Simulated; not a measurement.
# Timings for CH5BCl: PBE and PBE0

CH5BCl has 8 atoms, and is taken here as neutral and with spin multiplicity 2. A geometry optimisation at the PBE0/6-31G* level (59 basis functions) took 44 s, on 1 thread of an Arm Neoverse V1.

Neighbour distances at the start: B–Cl 1.72 Å, C–H 1.09 to 1.11 Å, B–H 1.20 Å. No bond of normal length joins BHCl and CH4, which come within 2.39 Å. Geometry optimisation, run with an electronic-structure code. Settings: 6-31G* (59 functions); unrestricted. PBE0 took 44 s on 1 thread of an Arm Neoverse V1. Result: energy −525.84401 hartree, dipole 0.55 D.

Neighbour distances at the start: B–Cl 1.73 Å, C–H 1.11 Å, B–H 1.22 Å. No bond of normal length joins BHCl and CH4, which come within 2.39 Å. Geometry optimisation, computed with an electronic-structure code. Settings: def2-SVP (71 functions); unrestricted. PBE took 11 s on 2 threads of an Arm Neoverse V2. Result: energy −525.61020 hartree, dipole 0.77 D.

The PBE0/6-31G* run was launched with `dft run input.yaml --threads 1 --pin off --max-ram 2048MiB --backend cpu --events-out ev --progress --plain --runs-dir out`.

Each time is the wall time of a single run on a host shared with other jobs, which makes it rough. The program was a development build of December 2026, and later builds may differ in speed. Unless noted, its times include a search for a lower state from other starts. Results belong to these settings; their convergence is not shown here.
